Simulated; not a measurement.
# C2H8AlN at 11 levels of theory: results, times and hardware

C2H8AlN has 12 atoms, and is taken here as neutral and with spin multiplicity 1. A run at the CCSD(T)/def2-TZVPP level (247 basis functions) needed 5.4 min, on 4 threads of an Arm Neoverse V1, building on an earlier run. Every run below took under ten minutes.

Neighbour distances: Al–N 1.79 Å, C–N 1.44 Å, Al–H 1.59 Å, C–H 1.10 to 1.11 Å. Single points, computed with an electronic-structure code. Settings: no search from other starts.

| Method | Basis | Energy (hartree) | Correlation energy (hartree) | HOMO–LUMO gap (eV) | Wall time | Hardware | Notes |
| --- | --- | --- | --- | --- | --- | --- | --- |
| LDA | def2-TZVP (178 functions) | −375.98129 | – | 3.67 | 0.95 s | 4 threads, Arm Neoverse V1 | started from an earlier run |
| PBE-D4 | def2-TZVP (178 functions) | −377.94917 | – | 3.74 | 1.5 s | 4 threads, Arm Neoverse V1 | started from an earlier run |
| r²SCAN-D4 | def2-TZVP (178 functions) | −378.15664 | – | 4.26 | 2.9 s | 4 threads, Arm Neoverse V1 | started from an earlier run |
| HF | STO-3G (32 functions) | −372.23878 | – | 16.17 | 0.10 s | 4 threads, Arm Neoverse V1 |  |
| CAM-B3LYP-D4 | def2-TZVP (178 functions) | −378.20859 | – | 7.92 | 1.9 s | 4 threads, Arm Neoverse V1 | started from an earlier run |
| ωB97M-V | def2-TZVP (178 functions) | −378.17138 | – | 9.51 | 6.0 s | 4 threads, Arm Neoverse V1 | started from an earlier run |
| ωB97X-V | def2-TZVP (178 functions) | −378.18861 | – | 9.86 | 5.5 s | 4 threads, Arm Neoverse V1 | started from an earlier run |
| B2PLYP | def2-TZVP (178 functions) | −378.02088 | – | – | 2.9 s | 4 threads, Arm Neoverse V1 | 8 frozen orbitals; started from an earlier run |
| MP2 | def2-TZVP (178 functions) | −377.45264 | −0.63108 | – | 1.5 s | 4 threads, Arm Neoverse V1 | 8 frozen orbitals; started from an earlier run |
| RPA@PBE | def2-TZVP (178 functions) | −377.85875 | −1.08329 | – | 3.2 s | 4 threads, Arm Neoverse V1 | 8 frozen orbitals; started from an earlier run |
| CCSD(T) | def2-TZVP (178 functions) | −377.52645 | −0.70489 | – | 19 s | 2 threads, Intel Xeon 6975P-C (Granite Rapids) | 8 frozen orbitals; started from an earlier run |
| CCSD(T) | def2-TZVPP (247 functions) | −377.54920 | −0.72526 | – | 5.4 min | 4 threads, Arm Neoverse V1 | 8 frozen orbitals; started from an earlier run |

No ratio to PBE-D4/def2-TZVP is drawn for the higher levels, because of different hardware or settings or a start from an earlier run. MP2/def2-TZVP gives 90 % of the correlation energy of CCSD(T)/def2-TZVP.

The CCSD(T)/def2-TZVPP run was launched with `dft run in.yaml --threads 4 --pin off --events-out ev --progress --plain --max-ram 3916MiB`.

Each time is the wall time of a single run on a shared host, where other jobs can slow it. The times of the program are those of a development build of December 2026. The results hold for the settings shown, and need not be converged.
